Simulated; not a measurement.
# Timings for GePNH2O: HF and r²SCAN

GePNH2O (SMILES O=[PH2][N+]#[Ge-]) has 6 atoms, and is taken here as neutral and with spin multiplicity 1. A run at the r²SCAN-D4/def2-SVP level (88 basis functions) took 1.3 s, on 2 threads of an Arm Neoverse V2.

Neighbour distances: Ge–N 1.65 Å, P–O 1.46 Å, P–N 1.66 Å, P–H 1.39 Å. Single points, run with an electronic-structure code. Hardware for each run: 2 threads of an Arm Neoverse V2.

| Method | Basis | Energy (hartree) | Wall time | Notes |
| --- | --- | --- | --- | --- |
| r²SCAN-D4 | def2-SVP (88 functions) | −2548.96608 | 1.3 s | no search from other starts |
| HF | STO-3G (39 functions) | −2517.25235 | 0.16 s |  |

No ratio is drawn from the two times, since the runs differ in settings.

The r²SCAN-D4/def2-SVP run was launched with `dft run input.yaml --threads 2 --pin off --max-ram 4350MiB --events-out events.jsonl --progress --plain --runs-dir runs`.

Times are wall-clock times, each measured once on a host shared with other jobs, which makes it rough. The times of the program are those of a development build of December 2026. Unless noted, its times include a search for a lower state from other starts. Results belong to these settings; their convergence is not shown here.
